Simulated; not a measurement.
# Timings for C21H28: PBE and PBE0

C21H28 has 49 atoms, and is taken here with a charge of +1 and with spin multiplicity 2. A run at the PBE0-D4/def2-TZVP level (819 basis functions) needed 27 s, on one NVIDIA H100 GPU and 2 threads of an AMD EPYC 7R13 (Zen 3).

Neighbour distances: C–C 1.53 to 1.58 Å, C–H 1.11 Å. Single points, computed with an electronic-structure code. Settings: def2-TZVP (819 functions); unrestricted; no search from other starts; density fitting. Hardware for each run: one NVIDIA H100 GPU and 2 threads of an AMD EPYC 7R13 (Zen 3).

| Method | Energy (hartree) | Wall time | Notes |
| --- | --- | --- | --- |
| PBE-D4 | −816.08875 | 39 s | started from an earlier run |
| PBE0-D4 | −816.20549 | 27 s |  |

No ratio is drawn from the two times, since the runs differ in settings.

The PBE0-D4 run was launched with `dft run in.yaml --threads 2 --pin off --events-out ev --progress --plain --max-ram 32768MiB --backend cuda --devices 0, --max-vram 18GiB`.

Each time is the wall time of a single run on a host shared with other jobs, which makes it rough. Other jobs may have used the GPU too. The times of the program are those of a development build of December 2026. The results hold for the settings shown, and need not be converged.
